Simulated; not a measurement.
# BSi3H9S at 2 levels of theory: results, times and hardware

BSi3H9S (SMILES [BH2-]1[SiH2][SiH2][SiH2][SH+]1) has 14 atoms, and is taken here as neutral and with spin multiplicity 1. A run at the CCSD(T)/def2-SVP level (131 basis functions) needed 6.6 s, on 2 threads of an Intel Xeon 6975P-C (Granite Rapids). Every run below took under a minute.

Neighbour distances include: Si–S 2.25 Å, Si–Si 2.36 Å, B–S 2.00 Å, B–Si 2.02 Å. Single points, computed with an electronic-structure code. Each one ran with 2 threads of an Intel Xeon 6975P-C (Granite Rapids).
- MP2 (def2-TZVPP, 325 functions; 21 frozen orbitals): 10 s; energy −1294.97900 hartree, correlation energy −0.68025 hartree
- CCSD(T) (def2-SVP, 131 functions; 21 frozen orbitals): 6.6 s; energy −1294.47256 hartree, correlation energy −0.64630 hartree

No cost ratio is given, since the runs differ in settings.

The CCSD(T)/def2-SVP run was launched with `dft run input.yaml --threads 2 --pin off --max-ram 5220MiB --events-out events.jsonl --progress --plain --runs-dir runs`.

Each time is the wall time of a single run on a host shared with other jobs, which makes it rough. The times of the program are those of a development build of December 2026. Unless noted, its times include a search for a lower state from other starts. The results hold for the settings shown, and need not be converged.
